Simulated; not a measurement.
# The cost of calculations on Na3W2Cl2

The system is a crystal of composition Na3W2Cl2. A run at the r²SCAN level (7 atoms, 12×12×12 k mesh) finished in 4.5 min, on 1 thread of an Arm Neoverse N1. Every run below took under five minutes.

Starting cell: 7 atoms, space group I4/mmm, edges of 6.015 Å, angles of 114.4°, 114.4° and 100.1°, 23.46 Å³ per atom. Relaxation of cell and atoms, computed with an electronic-structure code. Settings: plane waves to 420 eV with PAW; a 4×4×4 k mesh; no spin polarisation. PBE took 2.5 min on 1 thread of an Arm Neoverse N1. Result: relaxed volume 29.07 Å³/atom, no gap.

Another cell: 7 atoms, space group I4/mmm, edges of 13.410 Å, angles of 164.9°, 164.9° and 21.4°, 23.29 Å³ per atom. Single point with forces and stress, computed with an electronic-structure code. Settings: plane waves to 500 eV with PAW; a 12×12×12 k mesh; no spin polarisation. r²SCAN took 4.5 min on 1 thread of an Arm Neoverse N1. Result: no gap, pressure −1.4 GPa, largest force 0.204 eV/Å.

The r²SCAN run was launched with `dft run input.yaml --threads 1 --pin off --max-ram 2560MiB --backend cpu --events-out ev --progress --plain --runs-dir out`.

Each time is the wall time of a single run on a host shared with other jobs, which makes it rough. The times of the program are those of a development build of December 2026. Results belong to these settings; their convergence is not shown here.
